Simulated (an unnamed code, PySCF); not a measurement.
# How long does PBE0 take for C4H5N3O2?

C4H5N3O2 (SMILES COc1ncnn1C=O) has 14 atoms, and is taken here as neutral and with spin multiplicity 1. An NMR calculation at the PBE0/pcSseg-1 level (178 basis functions) took 25 s in PySCF, on 1 thread of an Arm Neoverse V2.

Neighbour distances: C–O 1.19 to 1.42 Å, N–N 1.36 Å, C–N 1.29 to 1.38 Å, C–H 1.07 to 1.10 Å. Single points, run with the unnamed code. Each one ran with 4 threads of an Arm Neoverse V1.

| Method | Basis | Energy (hartree) | Notes |
| --- | --- | --- | --- |
| r²SCAN-D4 | def2-SVP (151 functions) | −469.51283 | no search from other starts |
| HF | STO-3G (50 functions) | −461.38956 |  |

Another geometry was used too. Neighbour distances: C–O 1.19 to 1.42 Å, N–N 1.36 Å, C–N 1.30 to 1.39 Å, C–H 1.07 to 1.10 Å. NMR calculation with field gradients and fields on a grid, computed with PySCF 2.14.0 (with in-house routines). Settings: pcSseg-1 (178 functions); density fitting. PBE0 took 25 s on 1 thread of an Arm Neoverse V2. Result: mean C shielding 50.6 ppm, mean H shielding 25.77 ppm, HOMO–LUMO gap 6.19 eV.

The r²SCAN-D4/def2-SVP run was launched with `dft run input.yaml --threads 4 --pin off --max-ram 7830MiB --events-out events.jsonl --progress --plain --runs-dir runs`.

Each time is the wall time of a single run on a host shared with other jobs, which makes it rough. The results hold for the settings shown, and need not be converged.
